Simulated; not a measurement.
# C2H3BrFSi at 2 levels of theory: results, times and hardware

C2H3BrFSi (SMILES C=C(Br)[SiH]F) has 8 atoms, and is taken here as neutral and with spin multiplicity 2. A run at the r²SCAN-D4/def2-SVP level (107 basis functions) finished in 5.1 s, on 2 threads of an Arm Neoverse V2. Every run below took under ten seconds.

Neighbour distances include: C–Br 1.93 Å, Si–F 1.61 Å, Si–C 1.86 Å, C–C 1.33 Å. Single points, run with an electronic-structure code. Settings: unrestricted. Each run used 2 threads of an Arm Neoverse V2.
- r²SCAN-D4 (def2-SVP, 107 functions; no search from other starts): 5.1 s; energy −3040.82599 hartree
- HF (STO-3G, 45 functions): 0.44 s; energy −3004.80632 hartree

No cost ratio is given, since the runs differ in settings. ⟨S²⟩ of the unrestricted determinant reaches 1.04, against 0.75 for a pure spin state.

The r²SCAN-D4/def2-SVP run was launched with `dft run input.yaml --threads 2 --pin off --max-ram 4350MiB --events-out events.jsonl --progress --plain --runs-dir runs`.

Times are wall-clock times, each measured once on a host shared with other jobs, which makes it rough. The program was a development build of December 2026, and later builds may differ in speed. Unless noted, its times include a search for a lower state from other starts. The results hold for the settings shown, and need not be converged.
